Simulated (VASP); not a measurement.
# ZrH3 at 2 levels of theory: results, times and hardware

The system is a crystal of composition ZrH3. A relaxation of cell and atoms at the r²SCAN level (4 atoms, 14×14×14 k mesh) needed 8.2 min in VASP, with 1 MPI rank on a virtual AMD Turin. Every run below took under ten minutes.

Starting cell: 4 atoms, space group Pm-3m, edges of 3.126 Å, angles of 90°, 7.64 Å³ per atom. Relaxations of cell and atoms, run with VASP 6.6.1. Settings: a 14×14×14 k mesh; no spin polarisation.
- LDA (plane waves to 500 eV with PAW (H, Zr_sv)): 30 s with 1 MPI rank on an Intel Xeon Platinum 8481C (Sapphire Rapids); relaxed volume 7.23 Å³/atom, no gap
- r²SCAN (plane waves to 600 eV with PAW (H, Zr_sv)): 8.2 min with 1 MPI rank on a virtual AMD Turin; relaxed volume 7.54 Å³/atom, no gap

No ratio is drawn from the two times, since the runs differ in hardware and settings. The time of r²SCAN includes a first step with PBE, which took 29 s. A busy host probably lengthened the run of r²SCAN.

Each step of the r²SCAN run was launched with `mpirun -np 1 vasp_std > vasp.out`.

Each time is the wall time of a single run on a host shared with other jobs, which makes it rough. The results hold for the settings shown, and need not be converged.
